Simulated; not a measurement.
# How long does PBE0 take for C51H30N2?

C51H30N2 has 83 atoms, and is taken here with a charge of −1 and with spin multiplicity 2. A run at the PBE0-D4/def2-SVP level (892 basis functions) finished in 22 s, on one NVIDIA H100 GPU and 4 threads of an AMD EPYC 7R13 (Zen 3). Every run below took under a minute.

Neighbour distances: C–N 1.18 to 1.45 Å, C–C 1.23 to 1.43 Å, C–H 1.10 to 1.11 Å. Single points, computed with an electronic-structure code. Settings: def2-SVP (892 functions); unrestricted; no search from other starts; density fitting. Each run used one NVIDIA H100 GPU and 4 threads of an AMD EPYC 7R13 (Zen 3).
- PBE-D4 (started from an earlier run): 12 s; energy −2066.80382 hartree
- revPBE-D4 (started from an earlier run): 8.5 s; energy −2069.12486 hartree
- PBE0-D4: 22 s; energy −2066.91252 hartree

No ratio to PBE-D4 is drawn for PBE0-D4, since the runs differ in settings.

The PBE0-D4 run was launched with `dft run in.yaml --threads 4 --pin off --events-out ev --progress --plain --max-ram 66560MiB --backend cuda --devices 0, --max-vram 37GiB`.

Each time is the wall time of a single run on a shared host, where other jobs can slow it. Other jobs may have used the GPU too. The times of the program are those of a development build of December 2026. The results hold for the settings shown, and need not be converged.
